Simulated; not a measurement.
What HF and r²SCAN cost for C3H6NaO

C3H6NaO (SMILES [CH2][C](C)O.[Na]) has 11 atoms, and is taken here as neutral and with spin multiplicity 2. A run at the r²SCAN-D4/def2-SVP level (101 basis functions) took 4.8 s, on 2 threads of an Arm Neoverse V1.

Neighbour distances: C–O 1.40 Å, C–C 1.36 to 1.49 Å, O–H 0.96 Å, C–H 1.07 to 1.11 Å. No bond of normal length joins C3H6O and Na, which come within 3.07 Å. Single points, computed with an electronic-structure code. Settings: unrestricted. Each one ran with 2 threads of an Arm Neoverse V1.

Method     Basis                     Energy (hartree)  Wall time  Notes
r²SCAN-D4  def2-SVP (101 functions)  −355.06130        4.8 s      no search from other starts
HF         STO-3G (35 functions)     −349.20194        0.22 s

No cost ratio is given, since the runs differ in settings.

The r²SCAN-D4/def2-SVP run was launched with:
    dft run input.yaml --threads 2 --pin off --max-ram 4350MiB --events-out events.jsonl --progress --plain --runs-dir runs

Each time is the wall time of a single run on a shared host, where other jobs can slow it. The program was a development build of December 2026, and later builds may differ in speed. Unless noted, its times include a search for a lower state from other starts. Results belong to these settings; their convergence is not shown here.
